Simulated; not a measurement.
# Si2O4 at 3 levels of theory: results, times and hardware

Si2O4 has 6 atoms, and is taken here with a charge of +1 and with spin multiplicity 2. A run at the PBE0-D4/def2-TZVP level (198 basis functions) finished in 18 s, on 2 threads of an Arm Neoverse V2, building on an earlier run.

Neighbour distances: Si–Si 2.40 Å, Si–O 1.51 to 1.68 Å. Single points, run with an electronic-structure code. Settings: def2-TZVP (198 functions); unrestricted; no search from other starts; started from an earlier run. Each run used 2 threads of an Arm Neoverse V2.
- PBE-D4: 4.9 s; energy −879.21312 hartree
- r²SCAN-D4: 12 s; energy −879.60987 hartree
- PBE0-D4: 18 s; energy −879.22178 hartree

No ratio to PBE-D4 is drawn for r²SCAN-D4 or PBE0-D4, because of a start from an earlier run.

The PBE0-D4 run was launched with `dft run in.yaml --threads 2 --pin off --events-out ev --progress --plain --max-ram 4352MiB`.

Each time is the wall time of a single run on a shared host, where other jobs can slow it. The program was a development build of December 2026, and later builds may differ in speed. Results belong to these settings; their convergence is not shown here.
